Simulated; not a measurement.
# NaPd3O4 at 3 levels of theory: results, times and hardware

The system is a crystal of composition NaPd3O4. A relaxation of cell and atoms at the r²SCAN level (16 atoms, 6×6×6 k mesh) took 2.2 min, on 4 threads of an Intel Xeon at 2.5 GHz (Skylake/Cascade Lake).

Starting cell: 16 atoms, space group Pm-3n, edges of 5.729 Å, angles of 90°, 11.75 Å³ per atom. Relaxations of cell and atoms, run with an electronic-structure code. Settings: a 6×6×6 k mesh; no spin polarisation. Each run used 4 threads of an Intel Xeon at 2.5 GHz (Skylake/Cascade Lake).

| Method | Basis | Relaxed volume (Å³/atom) | Gap (eV) | Wall time |
| --- | --- | --- | --- | --- |
| LDA | PAW, 420 eV | 10.87 | none | 95 s |
| PBE-D3(BJ) | PAW, 420 eV | 11.47 | none | 84 s |
| r²SCAN | PAW, 500 eV | 11.38 | none | 2.2 min |

No ratio to PBE-D3(BJ) is drawn for r²SCAN, since the runs differ in settings.

The r²SCAN run was launched with `dft run input.yaml --threads 4 --pin off --max-ram 10240MiB --backend cpu --events-out ev --progress --plain --runs-dir out`.

Each time is the wall time of a single run on a shared host, where other jobs can slow it. The program was a development build of December 2026, and later builds may differ in speed. Results belong to these settings; their convergence is not shown here.
